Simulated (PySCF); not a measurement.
# What BLYP and PBE0 cost for C8H8Nd

C8H8Nd has 17 atoms, and is taken here with a charge of −1 and with spin multiplicity 1. A run at the PBE0 level (185 basis functions) needed 16 s in PySCF, on 4 threads of an Arm Neoverse V1, building on an earlier run.

Neighbour distances: Nd–C 2.66 Å, C–C 1.47 Å, C–H 1.10 Å. Single points with forces, computed with PySCF 2.14.0. Settings: Nd lcecp-1-SVP with ECP49, C def2-SVP, H def2-SVP (185 functions); density fitting; 3 f electrons in the core, outside the multiplicity; started from an earlier run. Each one ran with 4 threads of an Arm Neoverse V1.
- BLYP: 16 s; energy −343.02143 hartree, HOMO–LUMO gap 0.77 eV
- CAM-B3LYP: 20 s; energy −342.97879 hartree, HOMO–LUMO gap 4.23 eV
- PBE0: 16 s; energy −342.85003 hartree, HOMO–LUMO gap 2.44 eV
- ωB97X: 25 s; energy −343.12670 hartree, HOMO–LUMO gap 5.92 eV

No ratio to BLYP is drawn for CAM-B3LYP, PBE0 or ωB97X, because of a start from an earlier run. The highest filled level lies above zero in at least one run, where the extra charge is then held only by the finite basis.

The PBE0 run was launched with `OMP_NUM_THREADS=4 python run.py`.

Each time is the wall time of a single run on a shared host, where other jobs can slow it. The results hold for the settings shown, and need not be converged.
